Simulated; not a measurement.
ZnSi2ClF2: results and run times by method

ZnSi2ClF2 has 6 atoms, and is taken here with a charge of +1 and with spin multiplicity 1. A run at the r²SCAN-D4/def2-SVP level (113 basis functions) finished in 2.4 s, on 2 threads of an Intel Xeon Platinum 8259CL (Cascade Lake).

Neighbour distances: Zn–Si 2.56 Å, Si–Cl 1.96 Å, Si–Si 2.34 Å, Si–F 1.60 Å. Single points, computed with an electronic-structure code. Each one ran with 2 threads of an Intel Xeon Platinum 8259CL (Cascade Lake).

Method     Basis                     Energy (hartree)  HOMO–LUMO gap (eV)  Wall time  Notes
r²SCAN-D4  def2-SVP (113 functions)  −3017.16608       1.96                2.4 s      no search from other starts
HF         STO-3G (55 functions)     −2978.99537       –                   3.0 s

No cost ratio is given, since the runs differ in settings.

The r²SCAN-D4/def2-SVP run was launched with:
    dft run input.yaml --threads 2 --pin off --max-ram 4350MiB --events-out events.jsonl --progress --plain --runs-dir runs

Each time is the wall time of a single run on a shared host, where other jobs can slow it. The program was a development build of December 2026, and later builds may differ in speed. Unless noted, its times include a search for a lower state from other starts. The results hold for the settings shown, and need not be converged.
